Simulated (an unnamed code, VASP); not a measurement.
# How long does r²SCAN take for NiTe2?

The system is a crystal of composition NiTe2. A relaxation of cell and atoms at the r²SCAN+rVV10 level (6 atoms, 6×6×6 k mesh) needed 3.2 h in VASP, with 1 MPI rank on an Intel Xeon.

Starting cell: 6 atoms, space group I4_1/amd, edges of 5.992 Å, angles of 128.7°, 128.7° and 75.5°, 21.26 Å³ per atom. Relaxation of cell and atoms, run with VASP 6.6.1. Settings: plane waves to 660 eV with PAW (Ni, Te); a 6×6×6 k mesh; no spin polarisation. r²SCAN+rVV10 took 3.2 h with 1 MPI rank on an Intel Xeon. Result: relaxed volume 21.93 Å³/atom, no gap.

The time of r²SCAN+rVV10 includes a first relaxation with PBE, which took 94 min.

Starting cell: 6 atoms, space group P1, edges of 5.959, 6.082 and 5.983 Å, angles of 129.1°, 129.3° and 75.5°, 21.02 Å³ per atom. Relaxation of cell and atoms, computed with the unnamed code. Settings: plane waves to 420 eV with PAW; a 6×6×6 k mesh; no spin polarisation; PBEsol. Result: relaxed volume 21.31 Å³/atom, no gap.

Each step of the r²SCAN+rVV10 run was launched with `mpirun -np 1 vasp_std > vasp.out`.

Times are wall-clock times, each measured once on a shared host, where other jobs can slow it. The unnamed code was a development build of December 2026. The results hold for the settings shown, and need not be converged.
